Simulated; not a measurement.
# What PBE and HSE06 cost for B27N26

The system is a supercell of composition B27N26 with a charge of +3 per cell. A run at the HSE06 level (53 atoms, 1×1×1 shifted k mesh) finished in 20 s, on 8 threads of an Arm Neoverse V2. Every run below took under a minute.

Cell: 53 atoms, edges of 7.688 Å, angles of 60°, 6.06 Å³ per atom. Single points with forces, computed with an electronic-structure code. Settings: no spin polarisation. Each one ran with 8 threads of an Arm Neoverse V2.
- PBE (plane waves to 420 eV with PAW (an earlier set); 2×2×2 shifted mesh): 5.5 s; gap 1.59 eV, largest force 0.207 eV/Å
- r²SCAN (plane waves to 500 eV with PAW (an earlier set); 1×1×1 shifted mesh): 3.6 s; gap 1.90 eV, largest force 0.124 eV/Å
- HSE06 (plane waves to 420 eV with PAW (an earlier set); 1×1×1 shifted mesh): 20 s; gap 2.88 eV, largest force 0.147 eV/Å

No ratio to PBE is drawn for r²SCAN or HSE06, since the runs differ in settings.

The HSE06 run was launched with `dft run input.yaml --threads 8 --pin off --max-ram 18841MiB --backend cpu --events-out ev --progress --plain --runs-dir out`.

Times are wall-clock times, each measured once on a host shared with other jobs, which makes it rough. The program was a development build of December 2026, and later builds may differ in speed. Gaps lie between the cell's highest filled and lowest empty level on the k mesh. The 1×1×1 mesh is coarse, and a denser one would cost more. Results belong to these settings; their convergence is not shown here.
